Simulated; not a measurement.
How long does RPA@PBE take for Cu2I3?

Cu2I3 has 5 atoms, and is taken here as neutral and with spin multiplicity 2. A run at the RPA@PBE/def2-TZVP level (240 basis functions) took 15 s, on 4 threads of an Intel Xeon 6975P-C (Granite Rapids), building on an earlier run. Every run below took under a minute.

Neighbour distances: Cu–I 2.64 to 2.66 Å, Cu–Cu 2.39 Å. Single points, computed with an electronic-structure code. Settings: unrestricted; no search from other starts. Each run used 4 threads of an Intel Xeon 6975P-C (Granite Rapids).

Method     Basis                      Energy (hartree)  Correlation energy (hartree)  Dipole (D)  Wall time  Notes
LDA        def2-TZVP (240 functions)  −4167.61709       –                             –           2.8 s      core potential; started from an earlier run
PBE-D4     def2-TZVP (240 functions)  −4173.85388       –                             0.07        5.5 s      core potential; started from an earlier run; also forces
r²SCAN-D4  def2-TZVP (240 functions)  −4174.69188       –                             –           11 s       core potential; started from an earlier run
HF         STO-3G (117 functions)     −23793.21128      –                             –           33 s
HSE06-D4   def2-TZVP (240 functions)  −4173.90225       –                             –           11 s       core potential; started from an earlier run
PBE0-D4    def2-TZVP (240 functions)  −4173.91228       –                             –           16 s       core potential; started from an earlier run
B2PLYP     def2-TZVP (240 functions)  −4173.23739       –                             –           18 s       30 frozen orbitals; core potential; started from an earlier run
MP2        def2-TZVP (240 functions)  −4170.35858       −2.35876                      –           16 s       30 frozen orbitals; core potential; started from an earlier run
RPA@PBE    def2-TZVP (240 functions)  −4170.77813       −2.92426                      –           15 s       30 frozen orbitals; core potential; started from an earlier run

No ratio to PBE-D4/def2-TZVP is drawn for the higher levels, since the runs differ in settings. ⟨S²⟩ of the unrestricted determinant reaches 2.77, against 0.75 for a pure spin state.

The RPA@PBE/def2-TZVP run was launched with:
    dft run in.yaml --threads 4 --pin off --events-out ev --progress --plain --max-ram 4787MiB

Each time is the wall time of a single run on a shared host, where other jobs can slow it. The times of the program are those of a development build of December 2026. Results belong to these settings; their convergence is not shown here.
